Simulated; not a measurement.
# How long does r²SCAN take for C4H8BNSi?

C4H8BNSi (SMILES NC1=CBC=C1[SiH3]) has 15 atoms, and is taken here as neutral and with spin multiplicity 1. A run at the r²SCAN-D4/def2-SVP level (142 basis functions) finished in 1.6 s, on 2 threads of an Intel Xeon 6975P-C (Granite Rapids). Every run below took under ten seconds.

Neighbour distances include: Si–C 1.87 Å, C–N 1.35 Å, C–C 1.34 to 1.50 Å, B–C 1.51 to 1.60 Å. Single points, computed with an electronic-structure code. Each one ran with 2 threads of an Intel Xeon 6975P-C (Granite Rapids).
- r²SCAN-D4 (def2-SVP, 142 functions; no search from other starts): 1.6 s; energy −525.85204 hartree, HOMO–LUMO gap 1.91 eV
- HF (STO-3G, 47 functions): 0.22 s; energy −517.92949 hartree

No cost ratio is given, since the runs differ in settings.

The r²SCAN-D4/def2-SVP run was launched with `dft run input.yaml --threads 2 --pin off --max-ram 5220MiB --events-out events.jsonl --progress --plain --runs-dir runs`.

Times are wall-clock times, each measured once on a shared host, where other jobs can slow it. The program was a development build of December 2026, and later builds may differ in speed. Unless noted, its times include a search for a lower state from other starts. The results hold for the settings shown, and need not be converged.
